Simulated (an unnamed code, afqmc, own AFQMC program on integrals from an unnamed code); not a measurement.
# CLi: results and run times by method

CLi has 2 atoms, and is taken here with a charge of +1 and with spin multiplicity 5, which need not be its ground state. A run at the CCSDT(Q)/aug-cc-pVTZ level (92 basis functions) needed 48 s in the unnamed code, on 1 thread of an Arm Neoverse V1.

Neighbour distances: Li–C 2.28 Å. Single points, run with the unnamed code.

| Method | Basis | Energy (hartree) | Correlation energy (hartree) | Wall time | Hardware | Notes |
| --- | --- | --- | --- | --- | --- | --- |
| PBE | aug-cc-pVTZ (92 functions) | −44.90750 | – | 1.6 s | 1 thread, Arm Neoverse V1 | unrestricted |
| B97M-V | aug-cc-pVTZ (92 functions) | −45.01439 | – | 4.4 s | 1 thread, Arm Neoverse V1 | unrestricted |
| r²SCAN | aug-cc-pVTZ (92 functions) | −44.98749 | – | 2.6 s | 1 thread, Arm Neoverse V1 | unrestricted |
| HF | aug-cc-pVTZ (92 functions) | −44.83913 | – | 0.24 s | 1 thread, Arm Neoverse V1 | unrestricted |
| B3LYP | aug-cc-pVTZ (92 functions) | −44.98024 | – | 1.5 s | 1 thread, Arm Neoverse V1 | unrestricted |
| PBE0 | aug-cc-pVTZ (92 functions) | −44.92636 | – | 1.5 s | 1 thread, Arm Neoverse V1 | unrestricted |
| ωB97M-V | aug-cc-pVTZ (92 functions) | −44.96242 | – | 5.5 s | 1 thread, Arm Neoverse V1 | unrestricted |
| B2PLYP | aug-cc-pVTZ (92 functions) | −44.93560 | – | 1.8 s | 1 thread, Arm Neoverse V1 | 2 frozen orbitals; unrestricted |
| RPA@PBE | aug-cc-pVTZ (92 functions) | −44.93144 | −0.09768 | 1.7 s | 1 thread, Arm Neoverse V1 | 2 frozen orbitals; unrestricted |
| SC-NEVPT2(4,8) | 6-31G (18 functions) | −44.83657 | – | 0.30 s | 1 thread, Arm Neoverse V1 | frozen core; restricted open-shell |
| CCSD(T) | aug-cc-pVTZ (92 functions) | −44.87350 | −0.03437 | 1.7 s | 1 thread, Arm Neoverse V1 | 2 frozen orbitals; unrestricted |
| CCSDT(Q) | aug-cc-pVTZ (92 functions) | −44.87359 | −0.03447 | 48 s | 1 thread, Arm Neoverse V1 | 2 frozen orbitals; unrestricted |
| full CI | cc-pVDZ (28 functions) | −44.85422 | – | 0.88 s | 1 thread, AMD EPYC 7R43 (Zen 3) | 2 frozen orbitals; restricted open-shell |

No ratio to PBE/aug-cc-pVTZ is drawn for the higher levels, because of different hardware or settings or searches for a lower state.

The geometry is the same as above. Single point, computed with afqmc (an in-house AFQMC program). Settings: cc-pVDZ (28 functions); unrestricted; 4 correlated electrons; integrals made beforehand; AFQMC/HF (phaseless, with the HF trial state; statistical error 0.34 millihartree). Result: energy −44.85475 hartree.

The CCSDT(Q)/aug-cc-pVTZ run was launched with `dft run in.yaml --threads 1 --pin off --events-out ev --progress --plain --max-ram 2393MiB`.

Times are wall-clock times, each measured once on a host shared with other jobs, which makes it rough. The times of the unnamed code are those of a development build of December 2026. Unless noted, its times include a search for a lower state from other starts. Results belong to these settings; their convergence is not shown here.
